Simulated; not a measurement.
# Ge3Si13: results and run times by method

The system is a periodic cell of composition Ge3Si13. A run at the HSE06 level (128 atoms, 1×1×1 k mesh) needed 67 s, on one NVIDIA GB200 GPU and 8 threads of an Arm Neoverse V2. Every run below took under five minutes.

Cell: 128 atoms, space group P1, edges of 15.480 Å, angles of 60°, 20.49 Å³ per atom. Single point with forces, populations and analysis of states, computed with an electronic-structure code. Settings: plane waves to 420 eV with PAW; a 1×1×1 k mesh; no spin polarisation. HSE06 took 67 s on one NVIDIA GB200 GPU and 8 threads of an Arm Neoverse V2. Result: gap 1.22 eV, largest force 0.113 eV/Å.

Starting cell: 128 atoms, space group P1, edges of 15.497 Å, angles of 60°, 20.56 Å³ per atom. Relaxation of the atoms and part of the cell, run with an electronic-structure code. Further output: populations. Settings: plane waves to 420 eV with PAW; a 1×1×1 shifted k mesh; no spin polarisation. PBEsol took 4.8 s on one NVIDIA GB200 GPU and 8 threads of an Arm Neoverse V2. Result: relaxed volume 20.49 Å³/atom, gap 0.93 eV.

The HSE06 run was launched with `dft run in.yaml --threads 8 --pin off --max-ram 118750MiB --runs-dir r --events-out ev --progress --plain --backend cuda --devices 0, --max-vram 170GiB`.

Each time is the wall time of a single run on a shared host, where other jobs can slow it. Other jobs may have used the GPU too. The program was a development build of December 2026, and later builds may differ in speed. Gaps are read on the k mesh, which can miss the band edges. Results belong to these settings; their convergence is not shown here.
